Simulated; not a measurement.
Ga33P31: results and run times by method

The system is a supercell of composition Ga33P31 with a charge of −1 per cell. A run at the HSE06 level (64 atoms, 1×1×1 shifted k mesh) needed 43 s, on one NVIDIA GB200 GPU and 8 threads of an Arm Neoverse V2. Every run below took under a minute.

Cell: 64 atoms, edges of 10.877 Å, angles of 90°, 20.11 Å³ per atom. Single point with forces, populations and analysis of states, computed with an electronic-structure code. Settings: plane waves to 420 eV with PAW; a 1×1×1 shifted k mesh; spin-polarised; symmetry off. HSE06 took 43 s on one NVIDIA GB200 GPU and 8 threads of an Arm Neoverse V2. Result: largest force 0.235 eV/Å.

At one k point in this cell, the results of HSE06 may be off.

Starting cell: 64 atoms, edges of 10.877 Å, angles of 90°, 20.11 Å³ per atom. Its atoms' positions may differ from those above. Relaxation of the atoms, computed with an electronic-structure code. Further output: populations. Settings: plane waves to 420 eV with PAW; a 1×1×1 shifted k mesh; spin-polarised; symmetry off. PBEsol took 5.7 s on one NVIDIA GB200 GPU and 8 threads of an Arm Neoverse V2. Result: gap 0.21 eV, net moment 1.00 μB.

The HSE06 run was launched with:
    dft run in.yaml --threads 8 --pin off --max-ram 118750MiB --runs-dir r --events-out ev --progress --plain --backend cuda --devices 0, --max-vram 170GiB

Times are wall-clock times, each measured once on a shared host, where other jobs can slow it. Other jobs may have used the GPU too. The times of the program are those of a development build of December 2026. With spin, its times can include a search for a lower state. Gaps lie between the cell's highest filled and lowest empty level on the k mesh. Results belong to these settings; their convergence is not shown here.
